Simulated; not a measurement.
# What HF and r²SCAN cost for CH5ClGaSn

CH5ClGaSn (SMILES [CH3][Ga]([Cl])[SnH2+]) has 9 atoms, and is taken here with a charge of +1 and with spin multiplicity 1. A run at the r²SCAN-D4/def2-SVP level (115 basis functions) took 1.4 s, on 2 threads of an Intel Xeon 6975P-C (Granite Rapids). Every run below took under ten seconds.

Neighbour distances include: Ga–Sn 3.08 Å, Ga–Cl 2.07 Å, Ga–C 2.07 Å, Sn–H 1.77 to 1.78 Å. Single points, run with an electronic-structure code. Each run used 2 threads of an Intel Xeon 6975P-C (Granite Rapids).
- r²SCAN-D4 (def2-SVP, 115 functions; no search from other starts; core potential): 1.4 s; energy −2639.81300 hartree, HOMO–LUMO gap 2.69 eV
- HF (STO-3G, 64 functions): 0.62 s; energy −8358.94827 hartree

No cost ratio is given, since the runs differ in settings.

The r²SCAN-D4/def2-SVP run was launched with `dft run input.yaml --threads 2 --pin off --max-ram 4350MiB --events-out events.jsonl --progress --plain --runs-dir runs`.

Times are wall-clock times, each measured once on a host shared with other jobs, which makes it rough. The times of the program are those of a development build of December 2026. Unless noted, its times include a search for a lower state from other starts. The results hold for the settings shown, and need not be converged.
